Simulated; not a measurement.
# La2Br6 at 3 levels of theory: results, times and hardware

La2Br6 has 8 atoms, and is taken here as neutral and with spin multiplicity 1. A run at the PBE0-D4/def2-TZVP level (368 basis functions) took 38 s, on 4 threads of an Arm Neoverse V2, building on an earlier run. Every run below took under a minute.

Neighbour distances: La–La 3.42 Å, La–Br 2.76 to 3.03 Å. Single points, run with an electronic-structure code. Settings: def2-TZVP (368 functions); no search from other starts; core potential; started from an earlier run. Each one ran with 4 threads of an Arm Neoverse V2.

| Method | Energy (hartree) | HOMO–LUMO gap (eV) | Wall time | Notes |
| --- | --- | --- | --- | --- |
| PBE-D4 | −15506.41486 | 2.89 | 18 s | also forces |
| r²SCAN-D4 | −15508.64830 | 3.34 | 47 s |  |
| PBE0-D4 | −15506.91930 | 4.71 | 38 s |  |

No ratio to PBE-D4 is drawn for r²SCAN-D4 or PBE0-D4, since the runs differ in settings.

The PBE0-D4 run was launched with `dft run in.yaml --threads 4 --pin off --events-out ev --progress --plain --max-ram 6963MiB`.

Each time is the wall time of a single run on a host shared with other jobs, which makes it rough. The times of the program are those of a development build of December 2026. Results belong to these settings; their convergence is not shown here.
